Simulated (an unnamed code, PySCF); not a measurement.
# What revPBE and PBE0 cost for C5H4ClF3

C5H4ClF3 (SMILES C=CC(Cl)=CC(F)(F)F) has 13 atoms, and is taken here as neutral and with spin multiplicity 1. An NMR calculation at the PBE0/pcSseg-1 level (180 basis functions) finished in 27 s in PySCF, on 1 thread of an Arm Neoverse V2.

Neighbour distances: C–Cl 1.72 Å, C–F 1.34 to 1.35 Å, C–C 1.33 to 1.49 Å, C–H 1.08 Å. NMR calculations, run with PySCF 2.14.0 (with in-house routines). Settings: pcSseg-1 (180 functions); density fitting. Hardware for each run: 1 thread of an Arm Neoverse V2.

| Method | Mean C shielding (ppm) | Mean H shielding (ppm) | HOMO–LUMO gap (eV) | Wall time | Notes |
| --- | --- | --- | --- | --- | --- |
| revPBE | 48.1 | 25.36 | 3.71 | 27 s |  |
| PBE0 | 49.6 | 25.22 | 5.63 | 27 s | also field gradients and fields on a grid |

No ratio is drawn from the two times, since the runs differ in settings.

Neighbour distances: C–Cl 1.72 Å, C–F 1.34 to 1.35 Å, C–C 1.33 to 1.49 Å, C–H 1.08 Å. Single point, computed with the unnamed code. Settings: def2-SVP (150 functions); no search from other starts. r²SCAN-D4 result: energy −951.85546 hartree, HOMO–LUMO gap 4.07 eV.

The r²SCAN-D4/def2-SVP run was launched with `dft run input.yaml --threads 2 --pin off --max-ram 5220MiB --events-out events.jsonl --progress --plain --runs-dir runs`.

Each time is the wall time of a single run on a host shared with other jobs, which makes it rough. The unnamed code was a development build of December 2026. Results belong to these settings; their convergence is not shown here.
